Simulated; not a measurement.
HfW3Te3: results and run times by method

The system is a crystal of composition HfW3Te3. A run at the r²SCAN level (7 atoms, 8×8×4 k mesh) needed 2.6 min, on 1 thread of an Intel Xeon at 2.5 GHz (Skylake/Cascade Lake). Every run below took under ten minutes.

Cell: 7 atoms, space group P4mm, edges of 4.789, 4.789 and 7.981 Å, angles of 90°, 26.14 Å³ per atom. Single points with forces and stress, computed with an electronic-structure code. Settings: an 8×8×4 k mesh; no spin polarisation. Hardware for each run: 1 thread of an Intel Xeon at 2.5 GHz (Skylake/Cascade Lake).

Method  Basis        Gap (eV)  Pressure (GPa)  Largest force (eV/Å)  Wall time  Notes
PBE     PAW, 420 eV  none      0.0             0.005                 8.3 min    also bands on a path, DOS, Bader charges, populations and fields on a grid
r²SCAN  PAW, 500 eV  none      −1.6            0.267                 2.6 min

No cost ratio is given, since the runs differ in settings.

The r²SCAN run was launched with:
    dft run input.yaml --threads 1 --pin off --max-ram 2560MiB --backend cpu --events-out ev --progress --plain --runs-dir out

Times are wall-clock times, each measured once on a host shared with other jobs, which makes it rough. The program was a development build of December 2026, and later builds may differ in speed. The results hold for the settings shown, and need not be converged.
